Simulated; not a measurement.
# C3H6Zn at 11 levels of theory: results, times and hardware

C3H6Zn (SMILES C=[CH][Zn][CH3]) has 10 atoms, and is taken here as neutral and with spin multiplicity 1. A run at the CCSD(T)/def2-TZVPP level (241 basis functions) needed 1.8 min, on 4 threads of an Arm Neoverse V2. Every run below took under five minutes.

Neighbour distances: Zn–C 1.93 to 1.94 Å, C–C 1.33 Å, C–H 1.09 Å. Single points, computed with an electronic-structure code. Hardware for each run: 4 threads of an Arm Neoverse V2.

| Method | Basis | Energy (hartree) | Correlation energy (hartree) | HOMO–LUMO gap (eV) | Dipole (D) | Wall time | Notes |
| --- | --- | --- | --- | --- | --- | --- | --- |
| LDA | def2-TZVPP (241 functions) | −1893.31067 | – | 4.58 | – | 1.1 s |  |
| revPBE-D4 | def2-TZVPP (241 functions) | −1897.19655 | – | 4.71 | – | 1.7 s |  |
| B97M-V | def2-TZVPP (241 functions) | −1896.97609 | – | 5.11 | – | 7.5 s |  |
| r²SCAN-D4 | def2-TZVPP (241 functions) | −1897.24143 | – | 5.12 | 0.17 | 4.2 s | also forces |
| CAM-B3LYP-D4 | def2-TZVPP (241 functions) | −1897.37673 | – | 8.99 | – | 2.9 s |  |
| HSE06-D4 | def2-TZVPP (241 functions) | −1896.92544 | – | 5.96 | – | 2.8 s |  |
| PBE0-D4 | def2-TZVPP (241 functions) | −1896.93493 | – | 6.73 | – | 2.6 s |  |
| B2PLYP | def2-TZVPP (241 functions) | −1896.93782 | – | – | – | 4.3 s | 12 frozen orbitals |
| MP2 | def2-QZVPP (451 functions) | −1896.03430 | −1.09115 | – | – | 16 s | 12 frozen orbitals |
| RPA@PBE | def2-TZVPP (241 functions) | −1896.33453 | −1.50283 | – | – | 4.0 s | 12 frozen orbitals |
| CCSD(T) | def2-TZVPP (241 functions) | −1895.94243 | −1.04597 | – | – | 1.8 min | 12 frozen orbitals |

At the same numerical settings on the same kind of machine, B2PLYP/def2-TZVPP took about 3.9 times as long as LDA/def2-TZVPP, RPA@PBE/def2-TZVPP about 3.6 times and CCSD(T)/def2-TZVPP about 97 times. No ratio to LDA/def2-TZVPP is drawn for r²SCAN-D4/def2-TZVPP or MP2/def2-QZVPP, since the runs differ in settings.

The CCSD(T)/def2-TZVPP run was launched with `dft run in.yaml --threads 4 --pin off --events-out ev --progress --plain --max-ram 10444MiB`.

Times are wall-clock times, each measured once on a shared host, where other jobs can slow it. The times of the program are those of a development build of December 2026. Unless noted, its times include a search for a lower state from other starts. Results belong to these settings; their convergence is not shown here.
